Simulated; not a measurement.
# What HF and r²SCAN cost for CH4AlLiO

CH4AlLiO (SMILES [LiH-][Al+][O]C) has 8 atoms, and is taken here as neutral and with spin multiplicity 1. A run at the r²SCAN-D4/def2-SVP level (75 basis functions) took 2.0 s, on 1 thread of an Arm Neoverse V1. Every run below took under ten seconds.

Neighbour distances include: Al–O 1.65 Å, Li–Al 2.61 Å, C–O 1.41 Å, C–H 1.09 Å. Single points, run with an electronic-structure code. Hardware for each run: 1 thread of an Arm Neoverse V1.

| Method | Basis | Energy (hartree) | Wall time | Notes |
| --- | --- | --- | --- | --- |
| r²SCAN-D4 | def2-SVP (75 functions) | −365.38516 | 2.0 s | no search from other starts |
| HF | STO-3G (28 functions) | −359.93595 | 0.14 s |  |

No ratio is drawn from the two times, since the runs differ in settings.

The r²SCAN-D4/def2-SVP run was launched with `dft run input.yaml --threads 1 --pin off --max-ram 2610MiB --events-out events.jsonl --progress --plain --runs-dir runs`.

Times are wall-clock times, each measured once on a shared host, where other jobs can slow it. The program was a development build of December 2026, and later builds may differ in speed. Unless noted, its times include a search for a lower state from other starts. The results hold for the settings shown, and need not be converged.
